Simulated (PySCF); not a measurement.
The cost of calculations on Si3H6

Si3H6 (SMILES [SiH3][Si+][SiH3]) has 9 atoms, and is taken here with a charge of +1 and with spin multiplicity 2. A run at the PBE0-D3(BJ)/def2-TZVP level (147 basis functions) took 5.7 s in PySCF, on 1 thread of an Arm Neoverse V1.

Neighbour distances: Si–Si 2.38 Å, Si–H 1.49 Å. Single points, computed with PySCF 2.14.0 (with in-house routines). Settings: def2-TZVP (147 functions); unrestricted; density fitting. Each run used 1 thread of an Arm Neoverse V1.

Method            Energy (hartree)  Wall time
BP86-D3(BJ)       −871.84619        7.4 s
OPBE              −871.63142        7.6 s
CAM-B3LYP-D3(BJ)  −871.76071        8.3 s
PBE0-D3(BJ)       −871.38161        5.7 s

At the same numerical settings on the same kind of machine, PBE0-D3(BJ) took about 0.76 times as long as BP86-D3(BJ). A ratio under one can come from fewer iterations or a quieter host.

Each time is the wall time of a single run on a shared host, where other jobs can slow it. The results hold for the settings shown, and need not be converged.
